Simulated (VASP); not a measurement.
# How long does r²SCAN take for RaGe2?

The system is a crystal of composition RaGe2. A run at the r²SCAN level (3 atoms, 12×12×12 k mesh) needed 41 min in VASP, with 1 MPI rank on an Intel Xeon (Emerald Rapids).

Cell: 3 atoms, space group I4/mmm, edges of 6.575 Å, angles of 146.9°, 146.9° and 47.5°, 28.12 Å³ per atom. Single points with forces and stress, computed with VASP 6.6.1. Settings: a 12×12×12 k mesh.
- LDA (plane waves to 500 eV with PAW (Ge_d, Ra_sv); no spin polarisation): 9.2 min with 1 MPI rank on an Intel Xeon; no gap, pressure −3.9 GPa, largest force 0.099 eV/Å
- PBE+SOC (plane waves to 500 eV with PAW (Ge_d, Ra_sv); noncollinear spin; also populations): 58 min with 1 MPI rank on an Intel Xeon; pressure −0.2 GPa, largest force 0.010 eV/Å
- r²SCAN (plane waves to 550 eV with PAW (Ge_d, Ra_sv); no spin polarisation): 41 min with 1 MPI rank on an Intel Xeon (Emerald Rapids); no gap, pressure −0.8 GPa, largest force 0.120 eV/Å

No ratio to PBE+SOC is drawn for r²SCAN, since the runs differ in hardware and settings. The time of r²SCAN includes a first step with PBE, which took 8.0 min.

Each step of the r²SCAN run was launched with `mpirun -np 1 vasp_std > vasp.out`.

Times are wall-clock times, each measured once on a host shared with other jobs, which makes it rough. Results belong to these settings; their convergence is not shown here.
